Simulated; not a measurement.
# How long does r²SCAN take for Ge2NH?

Ge2NH (SMILES [H+].[N-]1[Ge]#[Ge]1) has 4 atoms, and is taken here as neutral and with spin multiplicity 1. A run at the r²SCAN-D4/def2-SVP level (83 basis functions) needed 2.3 s, on 2 threads of an Arm Neoverse N1. Every run below took under ten seconds.

Neighbour distances: Ge–Ge 2.68 Å, Ge–N 1.75 Å. No bond of normal length joins Ge2N and H, which come within 2.08 Å. Single points, computed with an electronic-structure code. Each one ran with 2 threads of an Arm Neoverse N1.
- r²SCAN-D4 (def2-SVP, 83 functions; no search from other starts): 2.3 s; energy −4208.71510 hartree
- HF (STO-3G, 42 functions): 0.34 s; energy −4157.70744 hartree

No ratio is drawn from the two times, since the runs differ in settings.

The r²SCAN-D4/def2-SVP run was launched with `dft run input.yaml --threads 2 --pin off --max-ram 4350MiB --events-out events.jsonl --progress --plain --runs-dir runs`.

Each time is the wall time of a single run on a shared host, where other jobs can slow it. The program was a development build of December 2026, and later builds may differ in speed. Unless noted, its times include a search for a lower state from other starts. Results belong to these settings; their convergence is not shown here.
